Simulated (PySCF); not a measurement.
# How long does PBE0 take for C5H9N?

C5H9N (SMILES C=CCC1CN1) has 15 atoms, and is taken here as neutral and with spin multiplicity 1. A TDDFT calculation at the PBE0/def2-SVPD level (192 basis functions) needed 23 s in PySCF, on 1 thread of an Arm Neoverse V2. Every run below took under a minute.

Neighbour distances: C–N 1.44 to 1.45 Å, C–C 1.32 to 1.51 Å, N–H 1.01 Å, C–H 1.08 to 1.09 Å. TDDFT calculations with polarisability, run with PySCF 2.14.0 (with in-house routines). Settings: def2-SVPD (192 functions); density fitting. Each one ran with 1 thread of an Arm Neoverse V2.

| Method | Lowest singlet excitation (eV) | HOMO–LUMO gap (eV) | Wall time | Notes |
| --- | --- | --- | --- | --- |
| revPBE | 5.05 | 5.02 | 24 s | 6 singlets and 5 triplets |
| PBE0 | 6.47 | 7.46 | 23 s | 6 singlets and 2 triplets; also fields on a grid |

No cost ratio is given, since the runs differ in settings.

Times are wall-clock times, each measured once on a shared host, where other jobs can slow it. The results hold for the settings shown, and need not be converged.
